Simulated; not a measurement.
C4H7NO: results and run times by method

C4H7NO (SMILES C=CC1(N)CO1) has 13 atoms, and is taken here as neutral and with spin multiplicity 1. A run at the CCSD(T)/def2-SVP level (119 basis functions) finished in 7.2 s, on 2 threads of an Intel Xeon 6975P-C (Granite Rapids). Every run below took under ten seconds.

Neighbour distances include: C–O 1.42 to 1.46 Å, C–N 1.41 Å, C–C 1.34 to 1.48 Å, N–H 1.02 Å. Single points, computed with an electronic-structure code. Each one ran with 2 threads of an Intel Xeon 6975P-C (Granite Rapids).

Method   Basis                       Energy (hartree)  Correlation energy (hartree)  Wall time  Notes
MP2      def2-TZVPP (284 functions)  −286.00297        −1.10092                      6.0 s      6 frozen orbitals
CCSD(T)  def2-SVP (119 functions)    −285.54545        −0.97226                      7.2 s      6 frozen orbitals

No ratio is drawn from the two times, since the runs differ in settings.

Another geometry was used too. Neighbour distances include: C–O 1.40 to 1.41 Å, C–N 1.42 Å, C–C 1.32 to 1.49 Å, N–H 1.01 Å. Single point, computed with an electronic-structure code. Settings: def2-SVP (119 functions); no search from other starts. r²SCAN-D4 took 1.1 s on 2 threads of an Intel Xeon 6975P-C (Granite Rapids). Result: energy −286.16924 hartree, HOMO–LUMO gap 5.06 eV.

The CCSD(T)/def2-SVP run was launched with:
    dft run input.yaml --threads 2 --pin off --max-ram 5220MiB --events-out events.jsonl --progress --plain --runs-dir runs

Each time is the wall time of a single run on a host shared with other jobs, which makes it rough. The program was a development build of December 2026, and later builds may differ in speed. Unless noted, its times include a search for a lower state from other starts. Results belong to these settings; their convergence is not shown here.
